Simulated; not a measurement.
# CH2ClFSi: results and run times by method

CH2ClFSi has 6 atoms, and is taken here as neutral and with spin multiplicity 1. A run at the CCSD(T)/def2-TZVPP level (174 basis functions) finished in 31 s, on 2 threads of an Arm Neoverse V2.

Neighbour distances include: Si–F 1.59 Å, C–Cl 1.73 Å, Si–C 1.70 Å, Si–H 1.47 Å. Single points, run with an electronic-structure code. Settings: def2-TZVPP (174 functions). Hardware for each run: 2 threads of an Arm Neoverse V2.

| Method | Energy (hartree) | Correlation energy (hartree) | HOMO–LUMO gap (eV) | Wall time | Notes |
| --- | --- | --- | --- | --- | --- |
| PBE-D4 | −888.44590 | – | – | 1.4 s |  |
| r²SCAN-D4 | −888.80201 | – | – | 3.3 s |  |
| B3LYP-D4 | −888.96687 | – | – | 2.1 s |  |
| PBE0-D4 | −888.50821 | – | 5.17 | 2.4 s |  |
| ωB97M-V | −888.83844 | – | – | 6.5 s |  |
| CCSD(T) | −887.75126 | −0.77712 | – | 31 s | 12 frozen orbitals |

With matching settings and hardware, r²SCAN-D4 took about 2.4 times as long as PBE-D4, ωB97M-V about 4.7 times and CCSD(T) about 22 times.

The CCSD(T) run was launched with `dft run in.yaml --threads 2 --pin off --events-out ev --progress --plain --max-ram 4352MiB`.

Times are wall-clock times, each measured once on a shared host, where other jobs can slow it. The times of the program are those of a development build of December 2026. Unless noted, its times include a search for a lower state from other starts. Results belong to these settings; their convergence is not shown here.
